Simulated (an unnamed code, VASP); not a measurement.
# Timings for TiS: PBE, B3LYP and more

The system is a crystal of composition TiS. A relaxation of cell and atoms at the B3LYP level (2 atoms, 5×5×4 k mesh) needed 67 s in the unnamed code, on one NVIDIA H100 GPU and 2 threads of an AMD EPYC 7R13 (Zen 3).

Starting cell: 2 atoms, space group P-6m2, edges of 3.267, 3.267 and 3.217 Å, angles of 90°, 90° and 120°, 14.87 Å³ per atom. Relaxations of cell and atoms, run with the unnamed code. Settings: no spin polarisation.

| Method | Basis | k mesh | Relaxed volume (Å³/atom) | Gap (eV) | Wall time | Hardware |
| --- | --- | --- | --- | --- | --- | --- |
| PBE | PAW, 420 eV | 9×9×8 | 14.89 | none | 12 s | 2 threads, Intel Xeon at 2.5 GHz (Skylake/Cascade Lake) |
| r²SCAN | PAW, 500 eV | 21×21×18 | 14.83 | none | 2.9 min | 1 thread, Arm Neoverse V1 |
| HF | PAW, 420 eV | 5×5×4 | 20.91 | 8.18 | 1.9 min | 1 × NVIDIA H100 + 2 threads, AMD EPYC 7R13 (Zen 3) |
| B3LYP | PAW, 420 eV | 5×5×4 | 15.22 | none | 67 s | 1 × NVIDIA H100 + 2 threads, AMD EPYC 7R13 (Zen 3) |
| PBE0 | PAW, 420 eV | 5×5×4 | 14.48 | none | 51 s | 1 × NVIDIA H100 + 2 threads, AMD EPYC 7R13 (Zen 3) |
| PBEsol0 | PAW, 420 eV | 5×5×4 | 14.13 | none | 58 s | 1 × NVIDIA H100 + 2 threads, AMD EPYC 7R13 (Zen 3) |

No ratio to PBE is drawn for the higher levels, since the runs differ in hardware and settings.

The cell is the same as at the start above. Single points with forces and stress, computed with VASP 6.6.1. Settings: no spin polarisation.

| Method | Basis | k mesh | Gap (eV) | Pressure (GPa) | Hardware | Notes |
| --- | --- | --- | --- | --- | --- | --- |
| PBE | PAW (S, Ti_sv), 520 eV | 6×6×6 | none | 0.2 | 1 MPI rank, Intel Xeon Platinum 8488C (Sapphire Rapids) |  |
| r²SCAN-D3(BJ)+U | PAW (S, Ti_sv), 520 eV | 9×9×8 | none | 0.6 | 1 MPI rank, Intel Xeon Platinum 8488C (Sapphire Rapids) | U = 2 eV on Ti; also fields on a grid |
| HF | PAW (S, Ti_sv), 400 eV | 5×5×4 | none | 2.9 | 1 MPI rank, AMD EPYC 7R13 (Zen 3) | also fields on a grid |
| HSE06 | PAW (S, Ti_sv), 400 eV | 7×7×6 | none | −4.4 | 1 MPI rank, Intel Xeon Platinum 8488C (Sapphire Rapids) |  |

Each step of the HSE06 run was launched with `mpirun -np 1 vasp_std > vasp.out`.

Times are wall-clock times, each measured once on a host shared with other jobs, which makes it rough. Other jobs may have used the GPU too. The times of the unnamed code are those of a development build of December 2026. Gaps are read on the k mesh, which can miss the band edges. The 5×5×4 mesh is coarse, and a denser one would cost more. Results belong to these settings; their convergence is not shown here.
